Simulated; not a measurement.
# C3H12AlOP: results and run times by method

C3H12AlOP has 18 atoms, and is taken here with a charge of −1 and with spin multiplicity 2. A run at the ωB97X/6-31G level (86 basis functions) needed 46 s, on 4 threads of an Intel Xeon Platinum 8488C (Sapphire Rapids). Every run below took under a minute.

Neighbour distances include: Al–P 2.62 Å, Al–O 1.72 Å, Al–C 1.96 to 1.97 Å, C–O 1.39 Å. Single points with forces, run with an electronic-structure code. Settings: unrestricted. Hardware for each run: 4 threads of an Intel Xeon Platinum 8488C (Sapphire Rapids).

| Method | Basis | Energy (hartree) | Wall time |
| --- | --- | --- | --- |
| HF | aug-cc-pVDZ (254 functions) | −778.15375 | 57 s |
| ωB97X | 6-31G (86 functions) | −780.28716 | 46 s |

No cost ratio is given, since the runs differ in settings.

The ωB97X/6-31G run was launched with `dft run in.yaml --threads 4 --pin off --events-out ev --progress --plain --max-ram 11315MiB`.

Times are wall-clock times, each measured once on a shared host, where other jobs can slow it. The program was a development build of December 2026, and later builds may differ in speed. Unless noted, its times include a search for a lower state from other starts. The results hold for the settings shown, and need not be converged.
